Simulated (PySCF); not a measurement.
# What B97-2 and PBE0 cost for C6H14BP

C6H14BP (SMILES [BH3-][P+]1(CC)CC=CC1) has 22 atoms, and is taken here as neutral and with spin multiplicity 1. An NMR calculation at the PBE0/pcSseg-1 level (213 basis functions) finished in 69 s in PySCF, on 1 thread of an Arm Neoverse N1.

Neighbour distances include: C–P 1.83 to 1.85 Å, B–P 1.91 Å, C–C 1.34 to 1.52 Å, C–H 1.09 to 1.10 Å. NMR calculations, run with PySCF 2.14.0 (with in-house routines). Settings: pcSseg-1 (213 functions); density fitting. Each run used 1 thread of an Arm Neoverse N1.

| Method | Mean C shielding (ppm) | Mean H shielding (ppm) | HOMO–LUMO gap (eV) | Wall time | Notes |
| --- | --- | --- | --- | --- | --- |
| B97-2 | 122.6 | 29.23 | 7.23 | 61 s |  |
| PBE0 | 122.4 | 29.07 | 7.54 | 69 s | continuum solvent, water |

No ratio is drawn from the two times, since the runs differ in settings.

Each time is the wall time of a single run on a host shared with other jobs, which makes it rough. The results hold for the settings shown, and need not be converged.
